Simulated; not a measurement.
Timings for MgBH3O: PBE, CCSD(T) and more

MgBH3O (SMILES [BH2][Mg][OH]) has 6 atoms, and is taken here as neutral and with spin multiplicity 1. A run at the CCSD(T)/def2-TZVPP level (136 basis functions) needed 13 s, on 2 threads of an Arm Neoverse V2. Every run below took under a minute.

Neighbour distances: Mg–O 1.77 Å, Mg–B 2.27 Å, O–H 0.95 Å, B–H 1.20 Å. Single points, computed with an electronic-structure code. Settings: def2-TZVPP (136 functions). Each one ran with 2 threads of an Arm Neoverse V2.

Method     Energy (hartree)  Correlation energy (hartree)  HOMO–LUMO gap (eV)  Wall time  Notes
PBE-D4     −301.72606        –                             –                   0.95 s
r²SCAN-D4  −301.89409        –                             –                   1.9 s
B3LYP-D4   −302.01736        –                             –                   1.2 s
PBE0-D4    −301.75304        –                             4.63                1.1 s
ωB97M-V    −301.92666        –                             –                   4.1 s
CCSD(T)    −301.52343        −0.58866                      –                   13 s       3 frozen orbitals

At the same numerical settings on the same kind of machine, ωB97M-V took about 2.2 times as long as r²SCAN-D4, and CCSD(T) about 7.0 times.

The CCSD(T) run was launched with:
    dft run in.yaml --threads 2 --pin off --events-out ev --progress --plain --max-ram 4352MiB

Times are wall-clock times, each measured once on a host shared with other jobs, which makes it rough. The program was a development build of December 2026, and later builds may differ in speed. Unless noted, its times include a search for a lower state from other starts. Results belong to these settings; their convergence is not shown here.
